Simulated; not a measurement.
# How long does r²SCAN take for C3H7ClSn?

C3H7ClSn has 12 atoms, and is taken here as neutral and with spin multiplicity 1. A run at the r²SCAN-D4/def2-SVP level (121 basis functions) finished in 2.9 s, on 2 threads of an Arm Neoverse V1. Every run below took under ten seconds.

Neighbour distances include: Sn–Cl 2.62 Å, Sn–C 2.30 Å, C–Cl 1.77 Å, C–C 1.51 to 1.52 Å. Single points, computed with an electronic-structure code. Each run used 2 threads of an Arm Neoverse V1.
- r²SCAN-D4 (def2-SVP, 121 functions; no search from other starts; core potential): 2.9 s; energy −792.74959 hartree, HOMO–LUMO gap 3.45 eV
- HF (STO-3G, 58 functions): 0.60 s; energy −6534.13677 hartree

No cost ratio is given, since the runs differ in settings.

The r²SCAN-D4/def2-SVP run was launched with `dft run input.yaml --threads 2 --pin off --max-ram 5220MiB --events-out events.jsonl --progress --plain --runs-dir runs`.

Times are wall-clock times, each measured once on a shared host, where other jobs can slow it. The program was a development build of December 2026, and later builds may differ in speed. Unless noted, its times include a search for a lower state from other starts. The results hold for the settings shown, and need not be converged.
